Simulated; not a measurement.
What PBE and CCSD(T) cost for Au3

Au3 has 3 atoms, and is taken here with a charge of +1 and with spin multiplicity 1. A run at the CCSD(T)/def2-TZVP level (120 basis functions) needed 8.0 s, on 4 threads of an Arm Neoverse V2, building on an earlier run. Every run below took under ten seconds.

Neighbour distances: Au–Au 2.57 Å. Single points, run with an electronic-structure code. Settings: core potential. Each one ran with 4 threads of an Arm Neoverse V2.

Method     Basis                      Energy (hartree)  Correlation energy (hartree)  HOMO–LUMO gap (eV)  Wall time  Notes
PBE-D4     def2-TZVP (120 functions)  −407.06604        –                             1.08                1.1 s      no search from other starts; started from an earlier run
r²SCAN-D4  def2-TZVP (120 functions)  −407.10636        –                             1.38                2.6 s      no search from other starts; started from an earlier run
PBE0-D4    def2-TZVP (120 functions)  −406.92313        –                             2.73                1.4 s
ωB97M-V    def2-SVP (96 functions)    −406.64864        –                             –                   7.5 s      no search from other starts; also forces
CCSD(T)    def2-TZVP (120 functions)  −405.31378        −1.16087                      –                   8.0 s      no frozen orbitals; no search from other starts; started from an earlier run

No ratio to PBE-D4/def2-TZVP is drawn for the higher levels, because of different settings or a start from an earlier run.

The CCSD(T)/def2-TZVP run was launched with:
    dft run in.yaml --threads 4 --pin off --events-out ev --progress --plain --max-ram 3916MiB

Each time is the wall time of a single run on a shared host, where other jobs can slow it. The program was a development build of December 2026, and later builds may differ in speed. Unless noted, its times include a search for a lower state from other starts. The results hold for the settings shown, and need not be converged.
